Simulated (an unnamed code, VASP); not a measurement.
# The cost of calculations on CaLa2Te4

The system is a crystal of composition CaLa2Te4. A relaxation of cell and atoms at the r²SCAN+rVV10 level (7 atoms, 4×4×4 k mesh) finished in 1.7 min in the unnamed code, on 4 threads of an Arm Neoverse V1.

Starting cell: 7 atoms, space group I-4, edges of 6.835 Å, angles of 110.6°, 110.6° and 107.3°, 35.08 Å³ per atom. Relaxation of cell and atoms, computed with the unnamed code. Further output: fields on a grid. Settings: plane waves to 500 eV with PAW; a 4×4×4 k mesh; no spin polarisation. r²SCAN+rVV10 took 1.7 min on 4 threads of an Arm Neoverse V1. Result: relaxed volume 36.94 Å³/atom, gap 0.98 eV.

The cell is the same as at the start above. Single point with forces and stress, computed with VASP 6.6.1. Settings: plane waves to 500 eV with PAW (Ca_sv, La, Te); a 6×6×6 k mesh; no spin polarisation; PBEsol. Result: gap 0.42 eV, pressure 0.0 GPa, largest force 0.013 eV/Å.

The r²SCAN+rVV10 run was launched with `dft run input.yaml --threads 4 --pin off --max-ram 4608MiB --backend cpu --events-out ev --progress --plain --runs-dir out`.

Each time is the wall time of a single run on a shared host, where other jobs can slow it. The times of the unnamed code are those of a development build of December 2026. Gaps are read on the k mesh, which can miss the band edges. The results hold for the settings shown, and need not be converged.
